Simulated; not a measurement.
# How long does CCSD(T) take for MgI2?

MgI2 has 3 atoms, and is taken here as neutral and with spin multiplicity 5, which need not be its ground state. A run at the CCSD(T)/def2-TZVPP level (132 basis functions) took 74 s, on 4 threads of an Arm Neoverse V1, building on an earlier run. Every run below took under five minutes.

Neighbour distances: Mg–I 3.27 Å. Single points, run with an electronic-structure code. Settings: unrestricted; no search from other starts; core potential; started from an earlier run. Each run used 4 threads of an Arm Neoverse V1.

| Method | Basis | Energy (hartree) | Correlation energy (hartree) | Wall time | Notes |
| --- | --- | --- | --- | --- | --- |
| PBE-D4 | def2-TZVP (132 functions) | −795.19817 | – | 6.5 s |  |
| B97M-V | def2-TZVP (132 functions) | −795.26091 | – | 79 s |  |
| r²SCAN-D4 | def2-TZVP (132 functions) | −795.55364 | – | 32 s |  |
| HF | def2-TZVP (132 functions) | −792.85479 | – | 4.9 s |  |
| B3LYP-D4 | def2-TZVP (132 functions) | −795.56038 | – | 12 s |  |
| PBE0-D4 | def2-TZVP (132 functions) | −795.27195 | – | 12 s |  |
| ωB97X-V | def2-TZVP (132 functions) | −795.27518 | – | 2.0 min |  |
| B2PLYP | def2-TZVP (132 functions) | −794.94157 | – | 36 s | 9 frozen orbitals |
| MP2 | def2-TZVP (132 functions) | −793.96309 | −1.10830 | 37 s | 9 frozen orbitals |
| RPA@PBE | def2-TZVP (132 functions) | −794.29063 | −1.46535 | 30 s | 9 frozen orbitals |
| CCSD(T) | def2-TZVPP (132 functions) | −793.94446 | −1.08966 | 74 s | 9 frozen orbitals |

No ratio to PBE-D4/def2-TZVP is drawn for the higher levels, because of different settings or a start from an earlier run.

The CCSD(T)/def2-TZVPP run was launched with `dft run in.yaml --threads 4 --pin off --events-out ev --progress --plain --max-ram 3916MiB`.

Each time is the wall time of a single run on a host shared with other jobs, which makes it rough. The program was a development build of December 2026, and later builds may differ in speed. Results belong to these settings; their convergence is not shown here.
